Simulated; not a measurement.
# What PBE and PBE0 cost for La8AgAl8O24

The system is a supercell of composition La8AgAl8O24 with a charge of +1 per cell. A run at the PBE0 level (41 atoms, 1×1×1 shifted k mesh) took 59 s, on 8 threads of an Arm Neoverse V1, building on an earlier run.

Cell: 41 atoms, edges of 5.395, 10.789 and 10.789 Å, angles of 60.2°, 10.88 Å³ per atom. Single points with forces, computed with an electronic-structure code. Settings: plane waves to 420 eV with PAW (an earlier set); a 1×1×1 shifted k mesh; no spin polarisation. Hardware for each run: 8 threads of an Arm Neoverse V1.

| Method | Gap (eV) | Largest force (eV/Å) | Wall time | Notes |
| --- | --- | --- | --- | --- |
| PBE | 2.99 | 42.404 | 5.5 s |  |
| PBE0 | 5.66 | 42.519 | 59 s | started from an earlier run |

No cost ratio is given, since the runs differ in settings. The gap is 2.67 eV wider with PBE0 than with PBE. The forces show that the atoms are well away from equilibrium.

The PBE0 run was launched with `dft run input.yaml --threads 8 --pin off --max-ram 18841MiB --backend cpu --events-out ev --progress --plain --runs-dir out`.

Each time is the wall time of a single run on a host shared with other jobs, which makes it rough. The program was a development build of December 2026, and later builds may differ in speed. Gaps lie between the cell's highest filled and lowest empty level on the k mesh. The 1×1×1 mesh is coarse, and a denser one would cost more. The results hold for the settings shown, and need not be converged.
